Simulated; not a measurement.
# Si62P at 2 levels of theory: results, times and hardware

The system is a supercell of composition Si62P with a charge of −2 per cell. A run at the HSE06 level (63 atoms, 1×1×1 shifted k mesh) finished in 54 s, on one NVIDIA H100 GPU and 2 threads of an AMD EPYC 7R13 (Zen 3). Every run below took under a minute.

Cell: 63 atoms, edges of 10.866 Å, angles of 90°, 20.36 Å³ per atom. Single points with forces, populations and analysis of states, run with an electronic-structure code. Settings: a 1×1×1 shifted k mesh; spin-polarised; symmetry off. Each run used one NVIDIA H100 GPU and 2 threads of an AMD EPYC 7R13 (Zen 3).
- r²SCAN (plane waves to 500 eV with PAW): 15 s; gap 0.40 eV, largest force 0.327 eV/Å, net moment 1.00 μB
- HSE06 (plane waves to 420 eV with PAW): 54 s; largest force 0.387 eV/Å

No ratio is drawn from the two times, since the runs differ in settings. At one k point in this cell, the results of HSE06 may be off.

The HSE06 run was launched with `dft run in.yaml --threads 2 --pin off --max-ram 19000MiB --runs-dir r --events-out ev --progress --plain --backend cuda --devices 0, --max-vram 18GiB`.

Each time is the wall time of a single run on a host shared with other jobs, which makes it rough. Other jobs may have used the GPU too. The times of the program are those of a development build of December 2026. With spin, its times can include a search for a lower state. Gaps lie between the cell's highest filled and lowest empty level on the k mesh. Results belong to these settings; their convergence is not shown here.
